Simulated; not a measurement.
# How long does r²SCAN take for CH3GaLi?

CH3GaLi (SMILES [LiH]1[CH2][Ga]1) has 6 atoms, and is taken here as neutral and with spin multiplicity 2. A run at the r²SCAN-D4/def2-SVP level (70 basis functions) finished in 8.1 s, on 1 thread of an Intel Xeon at 2.5 GHz (Skylake/Cascade Lake). Every run below took under a minute.

Neighbour distances include: Ga–C 2.03 Å, Li–Ga 2.92 Å, Li–C 2.19 Å, C–H 1.10 Å. Single points, computed with an electronic-structure code. Settings: unrestricted. Each run used 1 thread of an Intel Xeon at 2.5 GHz (Skylake/Cascade Lake).
- r²SCAN-D4 (def2-SVP, 70 functions; no search from other starts): 8.1 s; energy −1971.82401 hartree
- HF (STO-3G, 31 functions): 14 s; energy −1947.37547 hartree

No cost ratio is given, since the runs differ in settings. ⟨S²⟩ of the unrestricted determinant reaches 1.50, against 0.75 for a pure spin state.

The r²SCAN-D4/def2-SVP run was launched with `dft run input.yaml --threads 1 --pin off --max-ram 2610MiB --events-out events.jsonl --progress --plain --runs-dir runs`.

Each time is the wall time of a single run on a shared host, where other jobs can slow it. The times of the program are those of a development build of December 2026. Unless noted, its times include a search for a lower state from other starts. Results belong to these settings; their convergence is not shown here.
